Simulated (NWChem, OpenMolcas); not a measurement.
The cost of calculations on CH2NOSi

CH2NOSi (SMILES O=C=N[SiH2]) has 6 atoms, and is taken here as neutral and with spin multiplicity 4, which need not be its ground state. A run at the MP2/6-311+G** level (108 basis functions) finished in NWChem, on 1 thread of an AMD EPYC 9R45 (Zen 5).

Neighbour distances: Si–N 1.71 Å, C–O 1.16 Å, C–N 1.19 Å, Si–H 1.49 Å. Single points, computed with OpenMolcas 26.06. Settings: 6-311+G** (108 functions); unrestricted. Each run used 1 thread of an Arm Neoverse V2.

Method  Energy (hartree)  Dipole (D)  Wall time
BLYP    −458.55544        1.10        1.7 min
PBE     −458.24892        7.34        2.7 min
TPSS    −458.62982        0.98        2.1 min
r²SCAN  −458.46227        1.78        4.2 min
HF      −457.08201        2.45        50 s
B3LYP   −458.58803        0.61        1.9 min
BHLYP   −458.47407        2.41        2.6 min
PBE0    −458.25182        0.48        80 s

No ratio to PBE is drawn for the higher levels, because of possibly different loads on the hosts.

The geometry is the same as above. Single points, computed with NWChem 7.3.0. Settings: 6-311+G** (108 functions); unrestricted. Each one ran with 1 thread of an AMD EPYC 9R45 (Zen 5).

Method  Energy (hartree)  Correlation energy (hartree)  Dipole (D)  Notes
HF      −457.08201        –                             –
B3LYP   −458.58803        –                             0.62
MP2     −457.61244        −0.53043                      –           8 frozen orbitals

No ratio to HF is drawn for B3LYP or MP2, since the runs differ in settings.

The MP2 run was launched with:
    nwchem ch2nosi.nw > ch2nosi.out

Each time is the wall time of a single run on a host shared with other jobs, which makes it rough. The results hold for the settings shown, and need not be converged.
